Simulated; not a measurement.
# What PBE and RPA@PBE cost for Sc8O12

Sc8O12 has 20 atoms, and is taken here as neutral and with spin multiplicity 1. A run at the RPA@PBE/def2-SVP level (416 basis functions) took 20 s, on one NVIDIA H100 GPU and 2 threads of an AMD EPYC 7R13 (Zen 3), building on an earlier run. Every run below took under a minute.

Neighbour distances: Sc–Sc 2.84 to 4.12 Å, Sc–O 1.80 to 2.93 Å, O–O 1.50 Å. Single points, computed with an electronic-structure code. Settings: no search from other starts; started from an earlier run. Hardware for each run: one NVIDIA H100 GPU and 2 threads of an AMD EPYC 7R13 (Zen 3).

| Method | Basis | Energy (hartree) | Correlation energy (hartree) | HOMO–LUMO gap (eV) | Dipole (D) | Wall time | Notes |
| --- | --- | --- | --- | --- | --- | --- | --- |
| PBE-D4 | def2-TZVP (732 functions) | −6987.54327 | – | 0.02 | 5.39 | 8.0 s | density fitting; also forces |
| r²SCAN-D4 | def2-TZVP (732 functions) | −6989.51418 | – | 0.01 | – | 10 s | density fitting |
| PBE0-D4 | def2-TZVP (732 functions) | −6987.66058 | – | 0.38 | – | 8.0 s | density fitting |
| r²SCAN0-D4 | def2-TZVP (732 functions) | −6989.16362 | – | 0.37 | – | 13 s | density fitting |
| MP2 | def2-SVP (416 functions) | −6980.46744 | −4.20870 | – | – | 17 s | 52 frozen orbitals |
| RPA@PBE | def2-SVP (416 functions) | −6981.96594 | −6.25049 | – | – | 20 s | 52 frozen orbitals |

No ratio to PBE-D4/def2-TZVP is drawn for the higher levels, since the runs differ in settings.

The RPA@PBE/def2-SVP run was launched with `dft run in.yaml --threads 2 --pin off --events-out ev --progress --plain --max-ram 22528MiB --backend cuda --devices 0, --max-vram 18GiB`.

Times are wall-clock times, each measured once on a host shared with other jobs, which makes it rough. Other jobs may have used the GPU too. The times of the program are those of a development build of December 2026. Results belong to these settings; their convergence is not shown here.
